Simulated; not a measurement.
Timings for C2H6Be2Cl2: PBE, CCSD(T) and more

C2H6Be2Cl2 has 12 atoms, and is taken here as neutral and with spin multiplicity 1. A run at the CCSD(T)/def2-SVP level (112 basis functions) took 10 s, on 4 threads of an Arm Neoverse V1, building on an earlier run. Every run below took under a minute.

Neighbour distances: Be–Cl 2.05 to 2.06 Å, Be–C 1.68 Å, C–H 1.11 Å. Single points, run with an electronic-structure code. Settings: no search from other starts; started from an earlier run. Each one ran with 4 threads of an Arm Neoverse V1.

Method     Basis                      Energy (hartree)  Correlation energy (hartree)  HOMO–LUMO gap (eV)  Dipole (D)  Wall time  Notes
PBE-D4     def2-TZVP (210 functions)  −1029.39996       –                             5.85                0.04        2.9 s      also forces
B97M-V     def2-TZVP (210 functions)  −1029.76355       –                             6.43                –           10 s
r²SCAN-D4  def2-TZVP (210 functions)  −1029.82700       –                             6.59                –           4.9 s
HF         def2-TZVP (210 functions)  −1027.73990       –                             12.83               –           1.9 s
PBE0-D4    def2-TZVP (210 functions)  −1029.50520       –                             7.91                –           4.1 s
B2PLYP     def2-TZVP (210 functions)  −1029.58714       –                             –                   –           6.0 s      12 frozen orbitals
MP2        def2-TZVP (210 functions)  −1028.60890       −0.86900                      –                   –           2.7 s      12 frozen orbitals
CCSD(T)    def2-SVP (112 functions)   −1028.01177       −0.70685                      –                   –           10 s       12 frozen orbitals

No ratio to PBE-D4/def2-TZVP is drawn for the higher levels, since the runs differ in settings.

The CCSD(T)/def2-SVP run was launched with:
    dft run in.yaml --threads 4 --pin off --events-out ev --progress --plain --max-ram 4787MiB

Each time is the wall time of a single run on a shared host, where other jobs can slow it. The program was a development build of December 2026, and later builds may differ in speed. Results belong to these settings; their convergence is not shown here.
